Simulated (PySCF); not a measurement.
# What ωB97X and PBE0 cost for C8H12

C8H12 (SMILES CC#CC1CCCC1) has 20 atoms, and is taken here as neutral and with spin multiplicity 1. An NMR calculation at the PBE0/pcSseg-1 level (196 basis functions) finished in 45 s in PySCF, on 1 thread of an AMD EPYC 7R43 (Zen 3). Every run below took under a minute.

Neighbour distances: C–C 1.20 to 1.54 Å, C–H 1.09 Å. NMR calculation, computed with PySCF 2.14.0 (with in-house routines). Settings: pcSseg-1 (196 functions); density fitting; continuum solvent, chloroform. PBE0 took 45 s on 1 thread of an AMD EPYC 7R43 (Zen 3). Result: mean C shielding 145.1 ppm, mean H shielding 29.75 ppm, HOMO–LUMO gap 8.37 eV.

The geometry is the same as above. Single point, run with PySCF 2.14.0 (with in-house routines). Settings: pcseg-1 (172 functions); density fitting; continuum solvent, dimethylsulfoxide. ωB97X took 19 s on 1 thread of an AMD EPYC 7R43 (Zen 3). Result: energy −311.87872 hartree, HOMO–LUMO gap 12.91 eV, dipole 0.20 D.

Each time is the wall time of a single run on a shared host, where other jobs can slow it. Results belong to these settings; their convergence is not shown here.
